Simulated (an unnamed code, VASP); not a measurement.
# BaBr2 at 2 levels of theory: results, times and hardware

The system is a crystal of composition BaBr2. A relaxation of cell and atoms at the r²SCAN+rVV10 level (6 atoms, 6×6×6 k mesh) took 2.9 min in the unnamed code, on 2 threads of an Arm Neoverse V2.

Starting cell: 6 atoms, space group I4_1/amd, edges of 8.971 Å, angles of 139.7°, 139.7° and 58.3°, 49.85 Å³ per atom. Relaxation of cell and atoms, computed with the unnamed code. Settings: plane waves to 500 eV with PAW; a 6×6×6 k mesh; no spin polarisation. r²SCAN+rVV10 took 2.9 min on 2 threads of an Arm Neoverse V2. Result: relaxed volume 50.19 Å³/atom, gap 5.30 eV.

The cell is the same as at the start above. Single point with forces and stress, computed with VASP 6.6.1. Settings: plane waves to 500 eV with PAW (Ba_sv, Br); a 4×4×4 k mesh; no spin polarisation. PBEsol result: gap 4.82 eV, pressure 0.3 GPa, largest force 0.027 eV/Å.

The r²SCAN+rVV10 run was launched with `dft run input.yaml --threads 2 --pin off --max-ram 2211MiB --backend cpu --events-out ev --progress --plain --runs-dir out`.

Times are wall-clock times, each measured once on a shared host, where other jobs can slow it. The unnamed code was a development build of December 2026, and later builds may differ in speed. Gaps are read on the k mesh, which can miss the band edges. Results belong to these settings; their convergence is not shown here.
